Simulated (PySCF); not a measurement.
# What BLYP and TPSSh cost for PrCl2

PrCl2 has 3 atoms, and is taken here with a charge of +2 and with spin multiplicity 1. A run at the TPSSh level (66 basis functions) finished in 3.3 s in PySCF, on 2 threads of an Arm Neoverse V1, building on an earlier run. Every run below took under ten seconds.

Neighbour distances: Pr–Cl 2.33 Å. Single points with forces, run with PySCF 2.14.0. Settings: Pr lcecp-2-SVP with ECP47, Cl def2-SVP (66 functions); density fitting; one f electron in the core, outside the multiplicity; started from an earlier run. Hardware for each run: 2 threads of an Arm Neoverse V1.

| Method | Energy (hartree) | HOMO–LUMO gap (eV) | Wall time |
| --- | --- | --- | --- |
| BLYP | −958.71527 | 3.20 | 2.8 s |
| TPSSh | −958.77019 | 4.37 | 3.3 s |

No cost ratio is given, because of a start from an earlier run.

The TPSSh run was launched with `OMP_NUM_THREADS=2 python run.py`.

Each time is the wall time of a single run on a shared host, where other jobs can slow it. The results hold for the settings shown, and need not be converged.
